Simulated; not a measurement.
# The cost of calculations on RbSi2

The system is a crystal of composition RbSi2. A run at the r²SCAN level (3 atoms, 12×12×8 k mesh) took 93 s, on 1 thread of an AMD EPYC 7R43 (Zen 3). Every run below took under five minutes.

Cell: 3 atoms, space group P-3m1, edges of 3.972, 3.972 and 6.047 Å, angles of 90°, 90° and 120°, 27.54 Å³ per atom. Single points with forces, stress, bands on a path, DOS, Bader charges, populations and fields on a grid, computed with an electronic-structure code. Settings: a 12×12×8 k mesh; no spin polarisation. Each one ran with 1 thread of an AMD EPYC 7R43 (Zen 3).

| Method | Basis | Gap (eV) | Pressure (GPa) | Largest force (eV/Å) | Wall time |
| --- | --- | --- | --- | --- | --- |
| PBE | PAW, 420 eV | none | 0.0 | 0.002 | 67 s |
| PBEsol | PAW, 420 eV | none | −1.4 | 0.020 | 59 s |
| r²SCAN | PAW, 500 eV | none | −0.8 | 0.153 | 93 s |

No ratio to PBE is drawn for r²SCAN, since the runs differ in settings.

The r²SCAN run was launched with `dft run input.yaml --threads 1 --pin off --max-ram 2048MiB --backend cpu --events-out ev --progress --plain --runs-dir out`.

Each time is the wall time of a single run on a shared host, where other jobs can slow it. The times of the program are those of a development build of December 2026. Results belong to these settings; their convergence is not shown here.
